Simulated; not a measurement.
# Timings for NaHO: PBE, CCSD(T) and more

NaHO (SMILES [Na+].[OH-]) has 3 atoms, and is taken here as neutral and with spin multiplicity 1. A run at the CCSD(T)/def2-TZVPPD level (92 basis functions) needed 3.7 s, on 2 threads of an Intel Xeon Platinum 8259CL (Cascade Lake).

Neighbour distances: O–H 0.95 Å. No bond of normal length joins Na and HO, which come within 3.86 Å. Single points, computed with an electronic-structure code. Settings: def2-TZVPPD (92 functions). Each run used 2 threads of an Intel Xeon Platinum 8259CL (Cascade Lake).
- PBE-D4: 45 s; energy −237.88150 hartree
- r²SCAN-D4: 37 s; energy −237.99864 hartree
- B3LYP-D4: 30 s; energy −238.08416 hartree
- PBE0-D4: 29 s; energy −237.87770 hartree, HOMO–LUMO gap 0.79 eV
- ωB97M-V: 19 s; energy −238.01935 hartree
- CCSD(T) (2 frozen orbitals): 3.7 s; energy −237.68496 hartree, correlation energy −0.45613 hartree

On like hardware and at like settings, r²SCAN-D4 took about 0.81 times as long as PBE-D4, ωB97M-V about 0.42 times and CCSD(T) about 0.08 times. A ratio under one can come from fewer iterations or a quieter host.

The CCSD(T) run was launched with `dft run in.yaml --threads 2 --pin off --events-out ev --progress --plain --max-ram 5222MiB`.

Times are wall-clock times, each measured once on a host shared with other jobs, which makes it rough. The times of the program are those of a development build of December 2026. Unless noted, its times include a search for a lower state from other starts. The results hold for the settings shown, and need not be converged.
